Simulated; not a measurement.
CH6BO: results and run times by method

CH6BO (SMILES [BH3-]CO) has 9 atoms, and is taken here with a charge of −1 and with spin multiplicity 1. A run at the CCSD(T)/def2-SVPD level (111 basis functions) needed 6.0 s, on 2 threads of an Arm Neoverse V1. Every run below took under ten seconds.

Neighbour distances include: C–O 1.45 Å, B–C 1.63 Å, O–H 0.96 Å, C–H 1.11 Å. Single points, run with an electronic-structure code. Each one ran with 2 threads of an Arm Neoverse V1.

Method   Basis                        Energy (hartree)  Correlation energy (hartree)  Wall time  Notes
MP2      def2-TZVPPD (216 functions)  −141.51636        −0.57698                      2.6 s      3 frozen orbitals
CCSD(T)  def2-SVPD (111 functions)    −141.32228        −0.53842                      6.0 s      3 frozen orbitals

No cost ratio is given, since the runs differ in settings.

Another geometry was used too. Neighbour distances include: C–O 1.45 Å, B–C 1.64 Å, O–H 0.96 Å, C–H 1.10 Å. Single point, run with an electronic-structure code. Settings: def2-SVPD (111 functions); no search from other starts. r²SCAN-D4 took 1.4 s on 2 threads of an Arm Neoverse V1. Result: energy −141.61636 hartree.

The CCSD(T)/def2-SVPD run was launched with:
    dft run input.yaml --threads 2 --pin off --max-ram 4350MiB --events-out events.jsonl --progress --plain --runs-dir runs

Each time is the wall time of a single run on a host shared with other jobs, which makes it rough. The program was a development build of December 2026, and later builds may differ in speed. Unless noted, its times include a search for a lower state from other starts. The results hold for the settings shown, and need not be converged.
